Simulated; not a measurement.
# How long does r²SCAN take for C3H7Ge?

C3H7Ge has 11 atoms, and is taken here with a charge of +1 and with spin multiplicity 1. A run at the r²SCAN-D4/def2-SVP level (109 basis functions) finished in 2.2 s, on 2 threads of an Arm Neoverse V1. Every run below took under ten seconds.

Neighbour distances: C–C 1.48 to 1.56 Å, Ge–H 1.63 Å, C–H 1.08 to 1.09 Å. No bond of normal length joins C3H6 and GeH, which come within 2.48 Å. Single points, run with an electronic-structure code. Each one ran with 2 threads of an Arm Neoverse V1.
- r²SCAN-D4 (def2-SVP, 109 functions; no search from other starts): 2.2 s; energy −2194.74534 hartree
- HF (STO-3G, 40 functions): 0.20 s; energy −2167.73849 hartree

No ratio is drawn from the two times, since the runs differ in settings.

The r²SCAN-D4/def2-SVP run was launched with `dft run input.yaml --threads 2 --pin off --max-ram 4350MiB --events-out events.jsonl --progress --plain --runs-dir runs`.

Times are wall-clock times, each measured once on a host shared with other jobs, which makes it rough. The times of the program are those of a development build of December 2026. Unless noted, its times include a search for a lower state from other starts. Results belong to these settings; their convergence is not shown here.
